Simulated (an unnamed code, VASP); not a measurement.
# The cost of calculations on SiTe2

The system is a crystal of composition SiTe2. A run at the HSE06 level (6 atoms, 6×6×2 k mesh) finished in 54 min in VASP, with 1 MPI rank on an Intel Xeon.

Cell: 6 atoms, space group P6_3/mmc, edges of 3.847, 3.847 and 12.226 Å, angles of 90°, 90° and 120°, 26.11 Å³ per atom. Single points with forces and stress, run with VASP 6.6.1. Settings: a 6×6×2 k mesh; no spin polarisation.
- PBEsol (plane waves to 500 eV with PAW (Si, Te)): 29 s with 1 MPI rank on an AMD EPYC (Zen 5); no gap, pressure −1.4 GPa, largest force 0.062 eV/Å
- r²SCAN (plane waves to 550 eV with PAW (Si, Te)): 3.1 min with 1 MPI rank on an AMD EPYC (Zen 5); no gap, pressure 0.8 GPa, largest force 0.021 eV/Å
- HSE06 (plane waves to 400 eV with PAW (Si, Te)): 54 min with 1 MPI rank on an Intel Xeon; no gap, pressure −1.3 GPa, largest force 0.062 eV/Å

No ratio to PBEsol is drawn for r²SCAN or HSE06, since the runs differ in hardware or settings. The times of r²SCAN and HSE06 include a first step with PBE, which took 35 s and 20 s.

Starting cell: 6 atoms, space group P6_3/mmc, edges of 3.802, 3.802 and 12.103 Å, angles of 90°, 90° and 120°, 25.25 Å³ per atom. Relaxation of cell and atoms, run with the unnamed code. Settings: plane waves to 500 eV with PAW; a 12×12×2 k mesh; no spin polarisation; r²SCAN+rVV10. Result: relaxed volume 26.12 Å³/atom, no gap.

Each step of the HSE06 run was launched with `mpirun -np 1 vasp_std > vasp.out`.

Times are wall-clock times, each measured once on a shared host, where other jobs can slow it. The results hold for the settings shown, and need not be converged.
